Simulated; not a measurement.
# Timings for C4H13BN2S: PBE, CCSD(T) and more

C4H13BN2S has 21 atoms, and is taken here as neutral and with spin multiplicity 1. A run at the CCSD(T)/def2-TZVPP level needed 19 s, on one NVIDIA H100 GPU and 4 threads of an AMD EPYC 7R13 (Zen 3). Every run below took under a minute.

Neighbour distances include: B–S 1.85 Å, C–N 1.44 Å, B–N 1.43 Å, S–H 1.35 Å. Single points, computed with an electronic-structure code. Settings: def2-TZVPP. Each one ran with one NVIDIA H100 GPU and 4 threads of an AMD EPYC 7R13 (Zen 3).

| Method | Energy (hartree) | Dipole (D) | Wall time | Notes |
| --- | --- | --- | --- | --- |
| PBE-D4 | −692.44768 | 2.00 | 4.6 s | also forces |
| r²SCAN-D4 | −692.80132 | 2.05 | 5.8 s | also forces |
| B3LYP-D4 | −693.06527 | 1.99 | 4.8 s | also forces |
| PBE0-D4 | −692.52087 | 2.03 | 3.1 s | also forces |
| ωB97M-V | −692.83299 | 1.99 | 4.4 s | also forces |
| PBE-QIDH | −692.38096 | – | 6.9 s |  |
| MP2 | −691.76063 | – | 3.2 s |  |
| CCSD(T) | −691.89963 | – | 19 s |  |

No ratio to PBE-D4 is drawn for the higher levels, because of different settings or a GPU on a shared host.

Each time is the wall time of a single run on a shared host, where other jobs can slow it. Other jobs may have used the GPU too. The program was a development build of December 2026, and later builds may differ in speed. Unless noted, its times include a search for a lower state from other starts. Results belong to these settings; their convergence is not shown here.
